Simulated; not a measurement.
# Timings for C3H9BrSi: r²SCAN, CCSD(T) and more

C3H9BrSi (SMILES C[SiH2]C(C)Br) has 14 atoms, and is taken here as neutral and with spin multiplicity 1. A run at the CCSD(T)/def2-SVP level (137 basis functions) finished in 73 s, on 2 threads of an AMD EPYC (Zen 3). Every run below took under five minutes.

Neighbour distances include: C–Br 2.00 Å, Si–C 1.88 to 1.91 Å, C–C 1.52 Å, Si–H 1.49 to 1.50 Å. Single points, computed with an electronic-structure code. Each one ran with 2 threads of an AMD EPYC (Zen 3).
- MP2 (def2-TZVPP, 309 functions; 17 frozen orbitals): 28 s; energy −2981.19820 hartree, correlation energy −0.93632 hartree
- CCSD(T) (def2-SVP, 137 functions; 17 frozen orbitals): 73 s; energy −2980.56562 hartree, correlation energy −0.85261 hartree

No ratio is drawn from the two times, since the runs differ in settings.

Another geometry was used too. Neighbour distances include: C–Br 1.98 Å, Si–C 1.89 to 1.92 Å, C–C 1.51 Å, Si–H 1.47 Å. Single point, computed with an electronic-structure code. Settings: def2-SVP (137 functions); no search from other starts. r²SCAN-D4 took 6.3 s on 2 threads of an AMD EPYC (Zen 3). Result: energy −2982.79456 hartree, HOMO–LUMO gap 5.67 eV.

The CCSD(T)/def2-SVP run was launched with `dft run input.yaml --threads 2 --pin off --max-ram 5220MiB --events-out events.jsonl --progress --plain --runs-dir runs`.

Each time is the wall time of a single run on a shared host, where other jobs can slow it. The program was a development build of December 2026, and later builds may differ in speed. Unless noted, its times include a search for a lower state from other starts. The results hold for the settings shown, and need not be converged.
